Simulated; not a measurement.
C3H8AlNO: results and run times by method

C3H8AlNO has 14 atoms, and is taken here as neutral and with spin multiplicity 1. A run at the r²SCAN-D4/def2-SVP level (128 basis functions) took 1.3 s, on 2 threads of an Intel Xeon 6975P-C (Granite Rapids).

Neighbour distances include: Al–O 1.66 Å, Al–C 2.04 Å, C–O 1.35 Å, C–N 1.47 Å. Single points, run with an electronic-structure code. Hardware for each run: 2 threads of an Intel Xeon 6975P-C (Granite Rapids).

Method     Basis                     Energy (hartree)  HOMO–LUMO gap (eV)  Wall time  Notes
r²SCAN-D4  def2-SVP (128 functions)  −491.09970        3.52                1.3 s      no search from other starts
HF         STO-3G (42 functions)     −483.44336        –                   0.14 s

No cost ratio is given, since the runs differ in settings.

The r²SCAN-D4/def2-SVP run was launched with:
    dft run input.yaml --threads 2 --pin off --max-ram 5220MiB --events-out events.jsonl --progress --plain --runs-dir runs

Each time is the wall time of a single run on a shared host, where other jobs can slow it. The program was a development build of December 2026, and later builds may differ in speed. Unless noted, its times include a search for a lower state from other starts. Results belong to these settings; their convergence is not shown here.
